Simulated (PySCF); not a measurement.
# What ωB97X and PBE0 cost for GeH2Br2F

GeH2Br2F (SMILES [F][GeH2-]([Br])[Br]) has 6 atoms, and is taken here with a charge of −1 and with spin multiplicity 1. An NMR calculation at the PBE0/pcSseg-1 level (150 basis functions) needed 19 s in PySCF, on 1 thread of an Intel Xeon Platinum 8259CL (Cascade Lake).

Neighbour distances: Ge–Br 2.57 Å, Ge–F 1.76 Å, Ge–H 1.53 Å. NMR calculation, run with PySCF 2.14.0 (with in-house routines). Settings: pcSseg-1 (150 functions); density fitting. PBE0 took 19 s on 1 thread of an Intel Xeon Platinum 8259CL (Cascade Lake). Result: mean H shielding 23.69 ppm, HOMO–LUMO gap 7.01 eV.

The geometry is the same as above. Single point, computed with PySCF 2.14.0 (with in-house routines). Settings: ma-def2-SVP (136 functions); density fitting; continuum solvent, dichloromethane. ωB97X-D3(BJ) took 6.4 s on 1 thread of an Intel Xeon Platinum 8259CL (Cascade Lake). Result: energy −7325.47100 hartree, HOMO–LUMO gap 10.78 eV.

Each time is the wall time of a single run on a host shared with other jobs, which makes it rough. Results belong to these settings; their convergence is not shown here.
